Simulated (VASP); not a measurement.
# What PBE and r²SCAN cost for RbMnO4

The system is a periodic cell of composition RbMnO4 with a charge of +1 per cell. A run at the r²SCAN level (24 atoms, 3×4×3 k mesh) finished in 5.7 min in VASP, on one NVIDIA H100 GPU and 4 MPI ranks on an AMD EPYC 7R13 (Zen 3). Every run below took under ten minutes.

Cell: 24 atoms, space group Pnma, edges of 9.498, 5.644 and 7.589 Å, angles of 90°, 16.95 Å³ per atom. Single point with forces, stress and field gradients, run with VASP 6.6.1. Settings: plane waves to 580 eV with PAW (Mn_pv, O, Rb_sv); a 3×4×3 k mesh; no spin polarisation. r²SCAN took 5.7 min on one NVIDIA H100 GPU and 4 MPI ranks on an AMD EPYC 7R13 (Zen 3). Result: no gap, largest force 0.075 eV/Å.

The time of r²SCAN includes a first step with PBE, which took 3.3 min. A busy host probably lengthened the run of r²SCAN.

Another cell: 24 atoms, space group Pnma, edges of 9.541, 5.739 and 7.636 Å, angles of 90°, 17.42 Å³ per atom. Single point with forces, stress and field gradients, computed with VASP 6.6.1. Settings: plane waves to 520 eV with PAW (Mn_pv, O, Rb_sv); a 3×4×3 k mesh; no spin polarisation. PBE+U (U = 5 eV on Mn) took 4.6 min with 4 MPI ranks on an Intel Xeon Platinum 8488C (Sapphire Rapids). Result: no gap, largest force 0.337 eV/Å.

Each step of the r²SCAN run was launched with `mpirun -np 4 vasp_std > vasp.out`.

Each time is the wall time of a single run on a host shared with other jobs, which makes it rough. Other jobs may have used the GPU too. Results belong to these settings; their convergence is not shown here.
